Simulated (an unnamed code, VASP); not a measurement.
# ScI3: results and run times by method

The system is a crystal of composition ScI3. A relaxation of cell and atoms at the r²SCAN+rVV10 level (8 atoms, 4×4×4 k mesh) finished in 1.8 h in VASP, with 1 MPI rank on an Intel Xeon.

Starting cell: 8 atoms, space group R-3c, edges of 7.648 Å, angles of 55.5°, 35.38 Å³ per atom. Relaxation of cell and atoms, run with VASP 6.6.1. Settings: plane waves to 550 eV with PAW (I, Sc_sv); a 4×4×4 k mesh; no spin polarisation. r²SCAN+rVV10 took 1.8 h with 1 MPI rank on an Intel Xeon. Result: relaxed volume 36.46 Å³/atom, gap 1.82 eV.

The time of r²SCAN+rVV10 includes a first relaxation with PBE, which took 24 min.

Starting cell: 8 atoms, space group P1, edges of 7.043, 6.970 and 7.622 Å, angles of 63.2°, 62.4° and 60.3°, 34.47 Å³ per atom. Relaxation of cell and atoms, computed with the unnamed code. Further output: fields on a grid. Settings: plane waves to 420 eV with PAW; a 4×4×4 k mesh; no spin polarisation. PBEsol result: relaxed volume 35.37 Å³/atom, gap 1.46 eV.

Each step of the r²SCAN+rVV10 run was launched with `mpirun -np 1 vasp_std > vasp.out`.

Times are wall-clock times, each measured once on a host shared with other jobs, which makes it rough. The unnamed code was a development build of December 2026. Gaps are read on the k mesh, which can miss the band edges. Results belong to these settings; their convergence is not shown here.
